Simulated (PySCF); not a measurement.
# How long does B3LYP take for C5H11FSSi?

C5H11FSSi (SMILES CSC1CC(F)C[SiH2]1) has 19 atoms, and is taken here as neutral and with spin multiplicity 1. An NMR calculation at the B3LYP/pcSseg-1 level (205 basis functions) needed 32 s in PySCF, on 1 thread of an AMD EPYC 7B13 (Zen 3).

Neighbour distances include: C–S 1.82 Å, Si–C 1.91 to 1.92 Å, C–F 1.39 Å, C–C 1.52 to 1.53 Å. NMR calculations, computed with PySCF 2.14.0 (with in-house routines). Settings: pcSseg-1 (205 functions); density fitting. Each one ran with 1 thread of an AMD EPYC 7B13 (Zen 3).

| Method | Mean C shielding (ppm) | Mean H shielding (ppm) | HOMO–LUMO gap (eV) | Wall time | Notes |
| --- | --- | --- | --- | --- | --- |
| B3LYP | 139.2 | 29.11 | 6.60 | 32 s | continuum solvent, tetrahydrofuran |
| ωB97X-D | 146.4 | 29.16 | 10.64 | 41 s | continuum solvent, chloroform |

No cost ratio is given, since the runs differ in settings.

Each time is the wall time of a single run on a host shared with other jobs, which makes it rough. The results hold for the settings shown, and need not be converged.
